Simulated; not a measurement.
# Timings for C4H7ClGe: HF and r²SCAN

C4H7ClGe (SMILES C=[C]([GeH3])C=CCl) has 13 atoms, and is taken here as neutral and with spin multiplicity 1. A run at the r²SCAN-D4/def2-SVP level (141 basis functions) needed 1.8 s, on 2 threads of an Intel Xeon 6975P-C (Granite Rapids). Every run below took under ten seconds.

Neighbour distances include: Ge–C 1.97 Å, C–Cl 1.71 Å, C–C 1.33 to 1.45 Å, Ge–H 1.49 to 1.51 Å. Single points, run with an electronic-structure code. Each one ran with 2 threads of an Intel Xeon 6975P-C (Granite Rapids).

| Method | Basis | Energy (hartree) | HOMO–LUMO gap (eV) | Wall time | Notes |
| --- | --- | --- | --- | --- | --- |
| r²SCAN-D4 | def2-SVP (141 functions) | −2693.12973 | 4.04 | 1.8 s | no search from other starts |
| HF | STO-3G (54 functions) | −2659.95810 | – | 0.28 s |  |

No cost ratio is given, since the runs differ in settings.

The r²SCAN-D4/def2-SVP run was launched with `dft run input.yaml --threads 2 --pin off --max-ram 5220MiB --events-out events.jsonl --progress --plain --runs-dir runs`.

Times are wall-clock times, each measured once on a host shared with other jobs, which makes it rough. The program was a development build of December 2026, and later builds may differ in speed. Unless noted, its times include a search for a lower state from other starts. The results hold for the settings shown, and need not be converged.
